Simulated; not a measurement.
# The cost of calculations on Si2NHO

Si2NHO (SMILES O=[SiH]N=[Si]) has 5 atoms, and is taken here as neutral and with spin multiplicity 1. A run at the CCSD(T)/def2-TZVPP level (160 basis functions) took 36 s, on 1 thread of an Arm Neoverse V1. Every run below took under a minute.

Neighbour distances: Si–O 1.55 Å, Si–N 1.60 to 1.71 Å, Si–H 1.49 Å. Single points, run with an electronic-structure code. Hardware for each run: 1 thread of an Arm Neoverse V1.

| Method | Basis | Energy (hartree) | Correlation energy (hartree) | HOMO–LUMO gap (eV) | Dipole (D) | Wall time | Notes |
| --- | --- | --- | --- | --- | --- | --- | --- |
| PBE0 | def2-TZVPD (172 functions) | −709.26872 | – | 4.94 | 5.92 | 6.3 s | also forces |
| CCSD(T) | def2-TZVPP (160 functions) | −708.54067 | −0.68605 | – | – | 36 s | 12 frozen orbitals |

No cost ratio is given, since the runs differ in settings.

Another geometry was used too. Neighbour distances: Si–O 1.51 Å, Si–N 1.61 to 1.69 Å, Si–H 1.45 Å. Single point, run with an electronic-structure code. Settings: def2-SVP (69 functions); no search from other starts. r²SCAN-D4 took 1.9 s on 1 thread of an Arm Neoverse V1. Result: energy −709.16830 hartree.

The CCSD(T)/def2-TZVPP run was launched with `dft run input.yaml --threads 1 --pin off --max-ram 2610MiB --events-out events.jsonl --progress --plain --runs-dir runs`.

Times are wall-clock times, each measured once on a shared host, where other jobs can slow it. The times of the program are those of a development build of December 2026. Unless noted, its times include a search for a lower state from other starts. The results hold for the settings shown, and need not be converged.
